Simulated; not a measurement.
# Pt2Te at 2 levels of theory: results, times and hardware

The system is a crystal of composition Pt2Te. A run at the r²SCAN level (6 atoms, 8×8×4 k mesh) took 64 s, on 1 thread of an Intel Xeon at 2.7 GHz. Every run below took under five minutes.

Cell: 6 atoms, space group Pmma, edges of 3.984, 4.020 and 9.241 Å, angles of 90°, 24.67 Å³ per atom. Single points with forces and stress, run with an electronic-structure code. Settings: an 8×8×4 k mesh; no spin polarisation. Each run used 1 thread of an Intel Xeon at 2.7 GHz.

| Method | Basis | Gap (eV) | Pressure (GPa) | Largest force (eV/Å) | Wall time | Notes |
| --- | --- | --- | --- | --- | --- | --- |
| PBE | PAW, 420 eV | none | 0.0 | 0.007 | 3.4 min | also bands on a path, DOS, Bader charges, populations and fields on a grid |
| r²SCAN | PAW, 500 eV | none | −2.9 | 0.441 | 64 s |  |

No ratio is drawn from the two times, since the runs differ in settings.

The r²SCAN run was launched with `dft run input.yaml --threads 1 --pin off --max-ram 2560MiB --backend cpu --events-out ev --progress --plain --runs-dir out`.

Each time is the wall time of a single run on a host shared with other jobs, which makes it rough. The times of the program are those of a development build of December 2026. The results hold for the settings shown, and need not be converged.
